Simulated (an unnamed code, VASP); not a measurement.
# What PBE and r²SCAN cost for Se

The system is a crystal of composition Se. A relaxation of cell and atoms at the r²SCAN level (3 atoms, 5×5×5 k mesh) finished in 19 min in VASP, with 1 MPI rank on an Intel Xeon 6975P-C (Granite Rapids).

Starting cell: 3 atoms, space group C2/m, edges of 4.349, 4.450 and 3.631 Å, angles of 91.6°, 90° and 119.2°, 20.43 Å³ per atom. Relaxation of cell and atoms, computed with VASP 6.6.1. Settings: plane waves to 600 eV with PAW (Se); a 5×5×5 k mesh; no spin polarisation. r²SCAN took 19 min with 1 MPI rank on an Intel Xeon 6975P-C (Granite Rapids). Result: relaxed volume 23.05 Å³/atom, no gap.

The time of r²SCAN includes a first step with PBE, which took 8.3 s.

Starting cell: 2 atoms, space group C2/m, edges of 3.721, 3.721 and 4.721 Å, angles of 113.1°, 113.1° and 61.5°, 25.55 Å³ per atom. Relaxation of cell and atoms, run with the unnamed code. Settings: plane waves to 420 eV with PAW; a 14×14×10 k mesh; no spin polarisation; PBE-D3(BJ). Result: relaxed volume 25.19 Å³/atom, no gap.

Each step of the r²SCAN run was launched with `mpirun -np 1 vasp_std > vasp.out`.

Times are wall-clock times, each measured once on a shared host, where other jobs can slow it. Results belong to these settings; their convergence is not shown here.
